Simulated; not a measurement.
# What PBE and CCSD(T) cost for CH7NSn

CH7NSn has 10 atoms, and is taken here as neutral and with spin multiplicity 1. A run at the CCSD(T)/def2-TZVPP level (210 basis functions) finished in 85 s, on 4 threads of an Arm Neoverse V1.

Neighbour distances include: Sn–N 1.96 Å, Sn–C 2.43 Å, Sn–H 1.72 to 2.00 Å, N–H 1.02 Å. The geometry comes from a search for a transition state. Single points, run with an electronic-structure code. Settings: core potential. Each run used 4 threads of an Arm Neoverse V1.

| Method | Basis | Energy (hartree) | Correlation energy (hartree) | HOMO–LUMO gap (eV) | Wall time | Notes |
| --- | --- | --- | --- | --- | --- | --- |
| BLYP-D4 | def2-TZVPP (210 functions) | −311.18269 | – | – | 1.6 s |  |
| PBE-D4 | def2-TZVPP (210 functions) | −311.14737 | – | – | 1.5 s |  |
| B97M-V | def2-TZVPP (210 functions) | −311.26470 | – | – | 7.0 s |  |
| r²SCAN-D4 | def2-TZVPP (210 functions) | −311.29523 | – | – | 3.1 s |  |
| B3LYP-D4 | def2-TZVPP (210 functions) | −311.36014 | – | – | 1.8 s |  |
| PBE0-D4 | def2-TZVPP (210 functions) | −311.16060 | – | 4.23 | 2.0 s |  |
| ωB97M-V | def2-TZVPP (210 functions) | −311.15461 | – | – | 7.0 s |  |
| B2PLYP | def2-TZVPP (210 functions) | −310.96920 | – | – | 4.0 s | 6 frozen orbitals |
| MP2 | def2-QZVPP (406 functions) | −310.62731 | −1.00965 | – | 14 s | 6 frozen orbitals |
| RPA@PBE | def2-TZVPP (210 functions) | −310.76526 | −1.20503 | – | 4.8 s | 6 frozen orbitals |
| CCSD(T) | def2-TZVPP (210 functions) | −310.42750 | −0.81786 | – | 85 s | 6 frozen orbitals |

On like hardware and at like settings, B2PLYP/def2-TZVPP took about 2.7 times as long as PBE-D4/def2-TZVPP, RPA@PBE/def2-TZVPP about 3.2 times and CCSD(T)/def2-TZVPP about 56 times. No ratio to PBE-D4/def2-TZVPP is drawn for MP2/def2-QZVPP, since the runs differ in settings.

The CCSD(T)/def2-TZVPP run was launched with `dft run in.yaml --threads 4 --pin off --events-out ev --progress --plain --max-ram 9574MiB`.

Times are wall-clock times, each measured once on a host shared with other jobs, which makes it rough. The times of the program are those of a development build of December 2026. Unless noted, its times include a search for a lower state from other starts. Results belong to these settings; their convergence is not shown here.
